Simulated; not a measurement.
# How long does B3LYP take for CH5BClFSn?

CH5BClFSn has 10 atoms, and is taken here with a charge of +1 and with spin multiplicity 2. A run at the B3LYP/def2-SVP level (111 basis functions) took 3.8 s, on 4 threads of an Arm Neoverse V1. Every run below took under a minute.

Neighbour distances include: Sn–F 1.94 Å, Sn–C 2.13 Å, B–Sn 2.25 Å, B–Cl 1.74 Å. Single points, run with an electronic-structure code. Settings: unrestricted. Each one ran with 4 threads of an Arm Neoverse V1.
- r²SCAN (x2c-TZVPPall, 265 functions): 48 s; energy −6803.87154 hartree
- B3LYP (def2-SVP, 111 functions; core potential): 3.8 s; energy −839.80319 hartree
- ωB97X-V (def2-TZVPP, 255 functions; core potential; also forces): 26 s; energy −839.93702 hartree

No ratio to r²SCAN/x2c-TZVPPall is drawn for B3LYP/def2-SVP or ωB97X-V/def2-TZVPP, since the runs differ in settings.

The B3LYP/def2-SVP run was launched with `dft run in.yaml --threads 4 --pin off --events-out ev --progress --plain --max-ram 10444MiB`.

Times are wall-clock times, each measured once on a host shared with other jobs, which makes it rough. The program was a development build of December 2026, and later builds may differ in speed. Unless noted, its times include a search for a lower state from other starts. The results hold for the settings shown, and need not be converged.
